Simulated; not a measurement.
# Timings for AlBSiNH5: LDA, CCSD(T) and more

AlBSiNH5 (SMILES B1[NH][AlH][SiH2]1) has 9 atoms, and is taken here as neutral and with spin multiplicity 1. A run at the CCSD(T)/def2-TZVPP level (216 basis functions) needed 22 s, on 2 threads of an Intel Xeon 6975P-C (Granite Rapids). Every run below took under a minute.

Neighbour distances include: Al–Si 2.41 Å, Al–N 1.83 Å, B–Si 2.05 Å, B–N 1.41 Å. Single points, run with an electronic-structure code. Each run used 2 threads of an Intel Xeon 6975P-C (Granite Rapids).

| Method | Basis | Energy (hartree) | Correlation energy (hartree) | HOMO–LUMO gap (eV) | Dipole (D) | Wall time | Notes |
| --- | --- | --- | --- | --- | --- | --- | --- |
| LDA | def2-TZVPP (216 functions) | −611.63850 | – | 3.22 | – | 0.95 s |  |
| BLYP-D4 | def2-TZVPP (216 functions) | −614.58913 | – | 3.35 | – | 1.7 s |  |
| B97M-V | def2-TZVPP (216 functions) | −614.48487 | – | 3.70 | – | 5.5 s |  |
| r²SCAN-D4 | def2-TZVPP (216 functions) | −614.50762 | – | 3.79 | 1.66 | 3.0 s | also forces |
| HSE06-D4 | def2-TZVPP (216 functions) | −614.25976 | – | 4.35 | – | 2.1 s |  |
| PBE0-D4 | def2-TZVPP (216 functions) | −614.27777 | – | 5.11 | – | 1.9 s |  |
| r²SCANh-D4 | def2-TZVPP (216 functions) | −614.50082 | – | 4.42 | – | 3.0 s |  |
| PBE-QIDH | def2-TZVPP (216 functions) | −614.08330 | – | – | – | 3.8 s | 12 frozen orbitals |
| MP2 | def2-QZVPP (404 functions) | −613.53342 | −0.53810 | – | – | 13 s | 12 frozen orbitals |
| RPA@PBE | def2-TZVPP (216 functions) | −613.82714 | −0.90156 | – | – | 3.4 s | 12 frozen orbitals |
| CCSD(T) | def2-TZVPP (216 functions) | −613.54651 | −0.57060 | – | – | 22 s | 12 frozen orbitals |

On like hardware and at like settings, PBE-QIDH/def2-TZVPP took about 2.2 times as long as BLYP-D4/def2-TZVPP, RPA@PBE/def2-TZVPP about 2.0 times and CCSD(T)/def2-TZVPP about 13 times. No ratio to BLYP-D4/def2-TZVPP is drawn for r²SCAN-D4/def2-TZVPP or MP2/def2-QZVPP, since the runs differ in settings.

The CCSD(T)/def2-TZVPP run was launched with `dft run in.yaml --threads 2 --pin off --events-out ev --progress --plain --max-ram 4352MiB`.

Times are wall-clock times, each measured once on a host shared with other jobs, which makes it rough. The times of the program are those of a development build of December 2026. Unless noted, its times include a search for a lower state from other starts. The results hold for the settings shown, and need not be converged.
